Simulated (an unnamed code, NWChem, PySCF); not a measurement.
# Timings for CH3F3OSi: LDA, CCSD(T) and more

CH3F3OSi (SMILES FC(F)(F)O[SiH3]) has 9 atoms, and is taken here as neutral and with spin multiplicity 1. A run at the CCSD(T)/def2-TZVPP level (239 basis functions) took 3.4 min in the unnamed code, on 4 threads of an Arm Neoverse V1.

Neighbour distances: Si–O 1.68 Å, C–F 1.33 to 1.34 Å, C–O 1.33 Å, Si–H 1.48 Å. Single points, computed with the unnamed code. Each run used 4 threads of an Arm Neoverse V1.

| Method | Basis | Energy (hartree) | Correlation energy (hartree) | HOMO–LUMO gap (eV) | Dipole (D) | Wall time | Notes |
| --- | --- | --- | --- | --- | --- | --- | --- |
| LDA | def2-TZVPP (239 functions) | −700.45638 | – | 6.93 | – | 1.2 s |  |
| revPBE-D4 | def2-TZVPP (239 functions) | −704.21198 | – | 7.17 | – | 1.8 s |  |
| B97M-V | def2-TZVPP (239 functions) | −704.19491 | – | 7.78 | – | 8.0 s |  |
| r²SCAN-D4 | def2-TZVPP (239 functions) | −704.19825 | – | 7.95 | 2.07 | 4.7 s | also forces |
| CAM-B3LYP-D4 | def2-TZVPP (239 functions) | −704.30914 | – | 11.98 | – | 3.1 s |  |
| HSE06-D4 | def2-TZVPP (239 functions) | −703.85008 | – | 8.75 | – | 3.3 s |  |
| PBE0-D4 | def2-TZVPP (239 functions) | −703.87410 | – | 9.53 | – | 3.1 s |  |
| B2PLYP | def2-TZVPP (239 functions) | −704.04249 | – | – | – | 4.7 s | 10 frozen orbitals |
| MP2 | def2-QZVPP (445 functions) | −703.37579 | −1.36447 | – | – | 19 s | 10 frozen orbitals |
| RPA@PBE | def2-TZVPP (239 functions) | −703.83525 | −1.93480 | – | – | 4.8 s | 10 frozen orbitals |
| CCSD(T) | def2-TZVPP (239 functions) | −703.30053 | −1.31665 | – | – | 3.4 min | 10 frozen orbitals |

With matching settings and hardware, B2PLYP/def2-TZVPP took about 3.8 times as long as LDA/def2-TZVPP, RPA@PBE/def2-TZVPP about 3.9 times and CCSD(T)/def2-TZVPP about 170 times. No ratio to LDA/def2-TZVPP is drawn for r²SCAN-D4/def2-TZVPP or MP2/def2-QZVPP, since the runs differ in settings.

Neighbour distances: Si–O 1.68 Å, C–F 1.33 to 1.34 Å, C–O 1.33 Å, Si–H 1.48 Å. Single points, run with PySCF 2.14.0. Each run used 1 thread of an Intel Xeon at 2.7 GHz.

| Method | Basis | Energy (hartree) | Correlation energy (hartree) | HOMO–LUMO gap (eV) | Dipole (D) | Notes |
| --- | --- | --- | --- | --- | --- | --- |
| BP86 | def2-TZVP (210 functions) | −704.41839 | – | 7.22 | 2.01 | also forces |
| r²SCAN | 6-31G* (94 functions) | −703.96286 | – | 8.12 | 2.01 | also forces |
| PBE0 | 6-31G* (94 functions) | −703.64364 | – | 9.70 | 2.09 | also forces |
| MP2 | pcseg-1 (103 functions) | −702.58689 | −0.95019 | – | – | 10 frozen orbitals; also forces |
| CCSD(T) | STO-3G (37 functions) | −692.96813 | −0.21520 | – | – | 10 frozen orbitals |

The geometry is the same as just above. Single points with forces, run with NWChem 7.3.0. Settings: 6-31G* (94 functions). Each run used 1 thread of an Intel Xeon 6975P-C (Granite Rapids).

| Method | Energy (hartree) | HOMO–LUMO gap (eV) | Dipole (D) |
| --- | --- | --- | --- |
| r²SCAN | −703.96282 | 8.12 | 2.01 |
| B3LYP | −704.18322 | 9.23 | 2.05 |

The CCSD(T)/def2-TZVPP run was launched with `dft run in.yaml --threads 4 --pin off --events-out ev --progress --plain --max-ram 10444MiB`.

Times are wall-clock times, each measured once on a host shared with other jobs, which makes it rough. The times of the unnamed code are those of a development build of December 2026. Unless noted, its times include a search for a lower state from other starts. The results hold for the settings shown, and need not be converged.
